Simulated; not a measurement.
# How long does HSE06 take for ZnSi23HO48?

The system is a supercell of composition ZnSi23HO48 with a charge of −1 per cell. A run at the HSE06 level (73 atoms, 1×1×1 k mesh) needed 63 s, on 8 threads of an Arm Neoverse V2, building on an earlier run. Every run below took under five minutes.

Cell: 73 atoms, edges of 10.042, 10.042 and 11.019 Å, angles of 90°, 90° and 120°, 13.18 Å³ per atom. Single points with forces, run with an electronic-structure code. Settings: a 1×1×1 k mesh; no spin polarisation. Each one ran with 8 threads of an Arm Neoverse V2.
- PBE (plane waves to 420 eV with PAW (an earlier set); started from an earlier run): 3.6 s; gap 4.22 eV, largest force 0.022 eV/Å
- r²SCAN (plane waves to 500 eV with PAW (an earlier set)): 12 s; gap 4.76 eV, largest force 0.428 eV/Å
- HSE06 (plane waves to 420 eV with PAW (an earlier set); started from an earlier run; also populations and analysis of states): 63 s; gap 6.05 eV, largest force 0.632 eV/Å

No ratio to PBE is drawn for r²SCAN or HSE06, since the runs differ in settings. From PBE to HSE06 the gap goes from 4.22 to 6.05 eV.

The HSE06 run was launched with `dft run input.yaml --threads 8 --pin off --max-ram 19783MiB --backend cpu --events-out ev --progress --plain --runs-dir out`.

Times are wall-clock times, each measured once on a host shared with other jobs, which makes it rough. The program was a development build of December 2026, and later builds may differ in speed. Gaps lie between the cell's highest filled and lowest empty level on the k mesh. The 1×1×1 mesh is coarse, and a denser one would cost more. Results belong to these settings; their convergence is not shown here.
